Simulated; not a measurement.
# C3H5N: results and run times by method

C3H5N has 9 atoms, and is taken here with a charge of +1 and with spin multiplicity 2. A run at the B97M-V/cc-pVDZ level (81 basis functions) finished in 7.5 s, on 2 threads of an Arm Neoverse V1. Every run below took under ten seconds.

Neighbour distances: C–N 1.44 Å, C–C 1.30 to 1.50 Å, N–H 1.01 Å, C–H 1.08 to 1.09 Å. Single points, run with an electronic-structure code. Each run used 2 threads of an Arm Neoverse V1.
- revPBE-D4 (def2-mTZVP, 91 functions; restricted open-shell; also forces): 3.2 s; energy −171.67709 hartree
- B97M-V (cc-pVDZ, 81 functions; unrestricted): 7.5 s; energy −171.66335 hartree

No ratio is drawn from the two times, since the runs differ in settings.

The B97M-V/cc-pVDZ run was launched with `dft run in.yaml --threads 2 --pin off --events-out ev --progress --plain --max-ram 4352MiB`.

Times are wall-clock times, each measured once on a host shared with other jobs, which makes it rough. The program was a development build of December 2026, and later builds may differ in speed. Unless noted, its times include a search for a lower state from other starts. Results belong to these settings; their convergence is not shown here.
